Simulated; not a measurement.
Timings for Si26C26S: PBE, HSE06 and more

The system is a supercell of composition Si26C26S with a charge of −1 per cell. A run at the HSE06 level (53 atoms, 1×1×1 shifted k mesh) finished in 39 s, on one NVIDIA H100 GPU and 2 threads of an AMD EPYC 7R13 (Zen 3), building on an earlier run. Every run below took under a minute.

Cell: 53 atoms, edges of 9.291 Å, angles of 60°, 10.70 Å³ per atom. Single points with forces, run with an electronic-structure code. Settings: spin-polarised; total moment held. Hardware for each run: one NVIDIA H100 GPU and 2 threads of an AMD EPYC 7R13 (Zen 3).

Method  Basis                         k mesh         Gap (eV)  Largest force (eV/Å)  Net moment (μB)  Wall time  Notes
PBE     PAW (an earlier set), 420 eV  2×2×2 shifted  0.16      0.024                 1.00             17 s       started from an earlier run; also populations, field gradients and analysis of states
r²SCAN  PAW (an earlier set), 500 eV  2×2×2 shifted  0.18      0.437                 1.00             17 s
HSE06   PAW (an earlier set), 420 eV  1×1×1 shifted  –         0.776                 –                39 s       started from an earlier run; also populations, field gradients and analysis of states

No ratio to PBE is drawn for r²SCAN or HSE06, since the runs differ in settings. At one k point in this cell, the results of HSE06 may be off.

Each time is the wall time of a single run on a shared host, where other jobs can slow it. Other jobs may have used the GPU too. The program was a development build of December 2026, and later builds may differ in speed. With spin, its times can include a search for a lower state. Gaps lie between the cell's highest filled and lowest empty level on the k mesh. The 1×1×1 mesh is coarse, and a denser one would cost more. Results belong to these settings; their convergence is not shown here.
